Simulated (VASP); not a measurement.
How long does r²SCAN take for YbBi2PO4?

The system is a crystal of composition YbBi2PO4. A run at the r²SCAN level (8 atoms, 6×6×3 k mesh) took 28 min in VASP, with 1 MPI rank on an AMD EPYC (Zen 5).

Cell: 8 atoms, space group P4/mmm, edges of 3.761, 3.761 and 8.703 Å, angles of 90°, 15.39 Å³ per atom. Single points with forces and stress, computed with VASP 6.6.1. Settings: no spin polarisation.

Method  Basis                         k mesh  Gap (eV)  Pressure (GPa)  Largest force (eV/Å)  Wall time  Hardware
RPBE    PAW (Bi_d, O, P, Yb), 600 eV  5×5×2   none      13.2            1.816                 8.9 min    1 MPI rank, AMD EPYC (Zen 4)
r²SCAN  PAW (Bi_d, O, P, Yb), 800 eV  6×6×3   none      6.8             1.248                 28 min     1 MPI rank, AMD EPYC (Zen 5)

No ratio is drawn from the two times, since the runs differ in hardware and settings. The forces show that the atoms are well away from equilibrium. The time of r²SCAN includes a first step with PBE, which took 9.0 min.

Each step of the r²SCAN run was launched with:
    mpirun -np 1 vasp_std > vasp.out

Each time is the wall time of a single run on a host shared with other jobs, which makes it rough. Results belong to these settings; their convergence is not shown here.
